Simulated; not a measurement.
What MP2 and CCSD(T) cost for C4H6GaNO

C4H6GaNO has 13 atoms, and is taken here as neutral and with spin multiplicity 1. A run at the CCSD(T)/def2-SVP level (146 basis functions) needed 61 s, on 2 threads of an Intel Xeon Platinum 8488C (Sapphire Rapids). Every run below took under five minutes.

Neighbour distances include: Ga–O 2.32 Å, Ga–C 1.96 to 2.03 Å, C–O 1.23 Å, C–N 1.16 Å. Single points, run with an electronic-structure code. Hardware for each run: 2 threads of an Intel Xeon Platinum 8488C (Sapphire Rapids).

Method   Basis                       Energy (hartree)  Correlation energy (hartree)  Wall time  Notes
MP2      def2-TZVPP (318 functions)  −2208.94091       −1.29282                      20 s       15 frozen orbitals
CCSD(T)  def2-SVP (146 functions)    −2208.22063       −1.15298                      61 s       15 frozen orbitals

No cost ratio is given, since the runs differ in settings.

The CCSD(T)/def2-SVP run was launched with:
    dft run input.yaml --threads 2 --pin off --max-ram 5220MiB --events-out events.jsonl --progress --plain --runs-dir runs

Times are wall-clock times, each measured once on a host shared with other jobs, which makes it rough. The times of the program are those of a development build of December 2026. Unless noted, its times include a search for a lower state from other starts. Results belong to these settings; their convergence is not shown here.
